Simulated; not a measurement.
# Cd27Te27O: results and run times by method

The system is a supercell of composition Cd27Te27O. A run at the HSE06 level (55 atoms, 1×1×1 shifted k mesh) finished in 2.2 min, on one NVIDIA H100 GPU and 2 threads of an AMD EPYC 7R13 (Zen 3). Every run below took under five minutes.

Cell: 55 atoms, edges of 13.908 Å, angles of 60°, 34.59 Å³ per atom. Single points with forces, computed with an electronic-structure code. Settings: no spin polarisation. Each one ran with one NVIDIA H100 GPU and 2 threads of an AMD EPYC 7R13 (Zen 3).
- PBE (plane waves to 420 eV with PAW (an earlier set); 2×2×2 shifted mesh): 10 s; no gap, largest force 0.110 eV/Å
- r²SCAN (plane waves to 500 eV with PAW (an earlier set); 1×1×1 shifted mesh): 11 s; gap 0.03 eV, largest force 0.167 eV/Å
- HSE06 (plane waves to 420 eV with PAW (an earlier set); 1×1×1 shifted mesh): 2.2 min; gap 0.19 eV, largest force 0.410 eV/Å

No ratio to PBE is drawn for r²SCAN or HSE06, since the runs differ in settings. At one k point in this cell, the results of HSE06 may be off.

Times are wall-clock times, each measured once on a host shared with other jobs, which makes it rough. Other jobs may have used the GPU too. The times of the program are those of a development build of December 2026. Gaps lie between the cell's highest filled and lowest empty level on the k mesh. Results belong to these settings; their convergence is not shown here.
